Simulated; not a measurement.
# Timings for NbB8: PBE, PBE0 and more

NbB8 has 9 atoms, and is taken here with a charge of −1 and with spin multiplicity 1. A run at the PBE0-D4/def2-TZVPD level (336 basis functions) took 21 s, on 4 threads of an Arm Neoverse V1. Every run below took under a minute.

Neighbour distances: Nb–B 2.06 Å, B–B 1.55 to 1.94 Å. Single points, computed with an electronic-structure code. Settings: def2-TZVPD (336 functions); no search from other starts; core potential. Each one ran with 4 threads of an Arm Neoverse V1.

| Method | Energy (hartree) | HOMO–LUMO gap (eV) | Wall time | Notes |
| --- | --- | --- | --- | --- |
| PBE-D4 | −255.38584 | 0.07 | 8.5 s | started from an earlier run |
| r²SCAN-D4 | −255.54519 | 0.29 | 18 s | started from an earlier run |
| PBE0-D4 | −255.35280 | 1.71 | 21 s |  |

No ratio to PBE-D4 is drawn for r²SCAN-D4 or PBE0-D4, because of different settings or a start from an earlier run.

The PBE0-D4 run was launched with `dft run in.yaml --threads 4 --pin off --events-out ev --progress --plain --max-ram 4787MiB`.

Each time is the wall time of a single run on a shared host, where other jobs can slow it. The program was a development build of December 2026, and later builds may differ in speed. The results hold for the settings shown, and need not be converged.
